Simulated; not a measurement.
# How long does HSE06 take for Cd8Te5Se3?

The system is a periodic cell of composition Cd8Te5Se3. A run at the HSE06 level (64 atoms, 1×1×1 shifted k mesh) finished in 74 s, on one NVIDIA H100 GPU and 11 threads of an AMD EPYC 7R13 (Zen 3). Every run below took under five minutes.

Cell: 64 atoms, edges of 12.670 Å, angles of 90°, 31.78 Å³ per atom. Single point with forces, populations and analysis of states, run with an electronic-structure code. Settings: plane waves to 420 eV with PAW; a 1×1×1 shifted k mesh; no spin polarisation; symmetry off. HSE06 took 74 s on one NVIDIA H100 GPU and 11 threads of an AMD EPYC 7R13 (Zen 3). Result: gap 2.40 eV, largest force 0.025 eV/Å.

Starting cell: 64 atoms, space group P1, edges of 12.668 Å, angles of 90°, 31.76 Å³ per atom. Relaxation of the atoms and part of the cell, computed with an electronic-structure code. Further output: populations. Settings: plane waves to 420 eV with PAW; a 1×1×1 shifted k mesh; no spin polarisation; symmetry off. PBEsol took 11 s on one NVIDIA H100 GPU and 11 threads of an AMD EPYC 7R13 (Zen 3). Result: relaxed volume 31.78 Å³/atom, gap 1.51 eV.

The HSE06 run was launched with `dft run in.yaml --threads 11 --pin off --max-ram 161500MiB --runs-dir r --events-out ev --progress --plain --backend cuda --devices 0, --max-vram 75GiB`.

Each time is the wall time of a single run on a host shared with other jobs, which makes it rough. Other jobs may have used the GPU too. The program was a development build of December 2026, and later builds may differ in speed. Gaps are read on the k mesh, which can miss the band edges. Results belong to these settings; their convergence is not shown here.
